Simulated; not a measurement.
# Li4SiN2 at 2 levels of theory: results, times and hardware

The system is a crystal of composition Li4SiN2. A run at the r²SCAN level (7 atoms, 10×10×6 k mesh) finished in 37 s, on 1 thread of an Intel Xeon 6975P-C (Granite Rapids). Every run below took under five minutes.

Starting cell: 7 atoms, space group Cm, edges of 5.194, 5.194 and 5.533 Å, angles of 101.1°, 101.1° and 33.9°, 11.65 Å³ per atom. Relaxation of cell and atoms, run with an electronic-structure code. Settings: plane waves to 420 eV with PAW; a 6×6×4 k mesh; no spin polarisation. PBE took 79 s on 1 thread of an Intel Xeon 6975P-C (Granite Rapids). Result: relaxed volume 13.77 Å³/atom, no gap.

Another cell: 7 atoms, space group Cm, edges of 6.214, 6.214 and 5.380 Å, angles of 90.3°, 90.3° and 28.1°, 14.00 Å³ per atom. Single point with forces and stress, run with an electronic-structure code. Settings: plane waves to 500 eV with PAW; a 10×10×6 k mesh; no spin polarisation. r²SCAN took 37 s on 1 thread of an Intel Xeon 6975P-C (Granite Rapids). Result: no gap, pressure −1.3 GPa, largest force 0.323 eV/Å.

The r²SCAN run was launched with `dft run input.yaml --threads 1 --pin off --max-ram 2560MiB --backend cpu --events-out ev --progress --plain --runs-dir out`.

Each time is the wall time of a single run on a host shared with other jobs, which makes it rough. The program was a development build of December 2026, and later builds may differ in speed. Results belong to these settings; their convergence is not shown here.
